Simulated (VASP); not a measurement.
# What LDA and r²SCAN cost for TlBi3

The system is a crystal of composition TlBi3. A relaxation of cell and atoms at the r²SCAN level (4 atoms, 4×4×4 k mesh) finished in 6.1 min in VASP, with 1 MPI rank on an Intel Xeon. Every run below took under ten minutes.

Starting cell: 4 atoms, space group Pm-3m, edges of 5.040 Å, angles of 90°, 32.01 Å³ per atom. Relaxations of cell and atoms, run with VASP 6.6.1. Settings: no spin polarisation.

| Method | Basis | k mesh | Relaxed volume (Å³/atom) | Gap (eV) | Wall time | Hardware |
| --- | --- | --- | --- | --- | --- | --- |
| LDA | PAW (Bi_d, Tl_d), 500 eV | 5×5×5 | 29.47 | none | 69 s | 1 MPI rank, AMD EPYC (Zen 5) |
| r²SCAN | PAW (Bi_d, Tl_d), 550 eV | 4×4×4 | 31.44 | none | 6.1 min | 1 MPI rank, Intel Xeon |

No cost ratio is given, since the runs differ in hardware and settings. The time of r²SCAN includes a first relaxation with PBE, which took 98 s.

Each step of the r²SCAN run was launched with `mpirun -np 1 vasp_std > vasp.out`.

Each time is the wall time of a single run on a shared host, where other jobs can slow it. The results hold for the settings shown, and need not be converged.
